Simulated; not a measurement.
What r²SCAN and CCSD(T) cost for C4H4FNS

C4H4FNS (SMILES Fc1[nH]ccc1S) has 11 atoms, and is taken here as neutral and with spin multiplicity 1. A run at the CCSD(T)/def2-SVP level (122 basis functions) took 36 s, on 2 threads of an Arm Neoverse V1. Every run below took under a minute.

Neighbour distances include: C–S 1.77 Å, C–F 1.33 Å, C–N 1.37 to 1.39 Å, C–C 1.38 to 1.44 Å. Single points, run with an electronic-structure code. Each run used 2 threads of an Arm Neoverse V1.

Method   Basis                       Energy (hartree)  Correlation energy (hartree)  Wall time  Notes
MP2      def2-TZVPP (284 functions)  −706.57292        −1.25620                      17 s       11 frozen orbitals
CCSD(T)  def2-SVP (122 functions)    −705.89931        −1.07570                      36 s       11 frozen orbitals

No ratio is drawn from the two times, since the runs differ in settings.

Another geometry was used too. Neighbour distances include: C–S 1.76 Å, C–F 1.34 Å, C–N 1.36 Å, C–C 1.37 to 1.42 Å. Single point, computed with an electronic-structure code. Settings: def2-SVP (122 functions); no search from other starts. r²SCAN-D4 took 3.3 s on 2 threads of an Arm Neoverse V1. Result: energy −707.05068 hartree, HOMO–LUMO gap 5.06 eV.

The CCSD(T)/def2-SVP run was launched with:
    dft run input.yaml --threads 2 --pin off --max-ram 5220MiB --events-out events.jsonl --progress --plain --runs-dir runs

Each time is the wall time of a single run on a host shared with other jobs, which makes it rough. The program was a development build of December 2026, and later builds may differ in speed. Unless noted, its times include a search for a lower state from other starts. The results hold for the settings shown, and need not be converged.
